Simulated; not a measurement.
# How long does HSE06 take for Zn33S32?

The system is a supercell of composition Zn33S32 with a charge of +2 per cell. A run at the HSE06 level (65 atoms, 1×1×1 shifted k mesh) took 22 s, on one NVIDIA GB200 GPU and 8 threads of an Arm Neoverse V2.

Cell: 65 atoms, edges of 10.713 Å, angles of 90°, 18.91 Å³ per atom. Single points with forces, populations and analysis of states, run with an electronic-structure code. Settings: a 1×1×1 shifted k mesh; no spin polarisation; symmetry off.

| Method | Basis | Gap (eV) | Largest force (eV/Å) | Wall time | Hardware |
| --- | --- | --- | --- | --- | --- |
| LDA | PAW, 420 eV | 2.56 | 0.106 | 9.6 s | 1 × NVIDIA H100 + 2 threads, AMD EPYC 7R13 (Zen 3) |
| PBE | PAW, 420 eV | 2.73 | 0.134 | 12 s | 1 × NVIDIA H100 + 2 threads, AMD EPYC 7R13 (Zen 3) |
| r²SCAN | PAW, 500 eV | 3.17 | 0.094 | 16 s | 1 × NVIDIA H100 + 2 threads, AMD EPYC 7R13 (Zen 3) |
| HSE06 | PAW, 420 eV | 3.94 | 0.117 | 22 s | 1 × NVIDIA GB200 + 8 threads, Arm Neoverse V2 |
| PBE0 | PAW, 420 eV | 4.65 | 0.128 | 71 s | 1 × NVIDIA H100 + 2 threads, AMD EPYC 7R13 (Zen 3) |

No ratio to PBE is drawn for r²SCAN, HSE06 or PBE0, because of different hardware or settings or a GPU on a shared host. From PBE to HSE06 the gap goes from 2.73 to 3.94 eV.

The HSE06 run was launched with `dft run in.yaml --threads 8 --pin off --max-ram 118750MiB --runs-dir r --events-out ev --progress --plain --backend cuda --devices 0, --max-vram 170GiB`.

Times are wall-clock times, each measured once on a host shared with other jobs, which makes it rough. Other jobs may have used the GPU too. The times of the program are those of a development build of December 2026. Gaps lie between the cell's highest filled and lowest empty level on the k mesh. Results belong to these settings; their convergence is not shown here.
